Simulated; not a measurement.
# Timings for SiH2SO2: PBE, CCSD(T) and more

SiH2SO2 has 6 atoms, and is taken here as neutral and with spin multiplicity 1. A run at the CCSD(T)/def2-TZVPP level (174 basis functions) needed 40 s, on 2 threads of an Arm Neoverse V2.

Neighbour distances: S–O 1.46 to 1.63 Å, Si–O 1.69 Å, S–H 1.38 Å, Si–H 1.53 Å. Single points, run with an electronic-structure code. Settings: def2-TZVPP (174 functions). Each one ran with 2 threads of an Arm Neoverse V2.

| Method | Energy (hartree) | Correlation energy (hartree) | HOMO–LUMO gap (eV) | Wall time | Notes |
| --- | --- | --- | --- | --- | --- |
| PBE-D4 | −838.90575 | – | – | 1.8 s |  |
| r²SCAN-D4 | −839.24018 | – | – | 3.7 s |  |
| B3LYP-D4 | −839.41292 | – | – | 2.6 s |  |
| PBE0-D4 | −838.94815 | – | 4.40 | 2.5 s |  |
| ωB97M-V | −839.28824 | – | – | 8.0 s |  |
| CCSD(T) | −838.18993 | −0.81687 | – | 40 s | 12 frozen orbitals |

At the same numerical settings on the same kind of machine, r²SCAN-D4 took about 2.0 times as long as PBE-D4, ωB97M-V about 4.5 times and CCSD(T) about 22 times.

The CCSD(T) run was launched with `dft run in.yaml --threads 2 --pin off --events-out ev --progress --plain --max-ram 4352MiB`.

Times are wall-clock times, each measured once on a shared host, where other jobs can slow it. The program was a development build of December 2026, and later builds may differ in speed. Unless noted, its times include a search for a lower state from other starts. Results belong to these settings; their convergence is not shown here.
